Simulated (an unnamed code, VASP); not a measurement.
# What PBE and r²SCAN cost for Na2CdH4S2O10

The system is a periodic cell of composition Na2CdH4S2O10. A run at the r²SCAN level (38 atoms, 4×2×4 k mesh) took 10 min in VASP, on one NVIDIA H100 GPU and 4 MPI ranks on an AMD EPYC 7R13 (Zen 3).

Starting cell: 38 atoms, space group P2_1/c, edges of 5.908, 13.033 and 5.567 Å, angles of 90°, 106° and 90°, 10.84 Å³ per atom. Relaxation of the atoms, run with the unnamed code. Further output: populations and field gradients. Settings: plane waves to 420 eV with PAW; a 4×2×4 k mesh; no spin polarisation; PBE. Result: gap 4.18 eV.

Cell: 38 atoms, space group P2_1/c, edges of 5.908, 13.033 and 5.567 Å, angles of 90°, 106° and 90°, 10.84 Å³ per atom. Single point with forces, stress and field gradients, run with VASP 6.6.1. Settings: plane waves to 580 eV with PAW (Cd, H, Na_pv, O, S); a 4×2×4 k mesh; no spin polarisation. r²SCAN took 10 min on one NVIDIA H100 GPU and 4 MPI ranks on an AMD EPYC 7R13 (Zen 3). Result: gap 4.82 eV, pressure −3.7 GPa, largest force 0.892 eV/Å.

The forces show that the atoms are well away from equilibrium. The time of r²SCAN includes a first step with PBE, which took 5.2 min. A busy host probably lengthened the run of r²SCAN.

Each step of the r²SCAN run was launched with `mpirun -np 4 vasp_std > vasp.out`.

Each time is the wall time of a single run on a shared host, where other jobs can slow it. Other jobs may have used the GPU too. The unnamed code was a development build of December 2026. Gaps are read on the k mesh, which can miss the band edges. The results hold for the settings shown, and need not be converged.
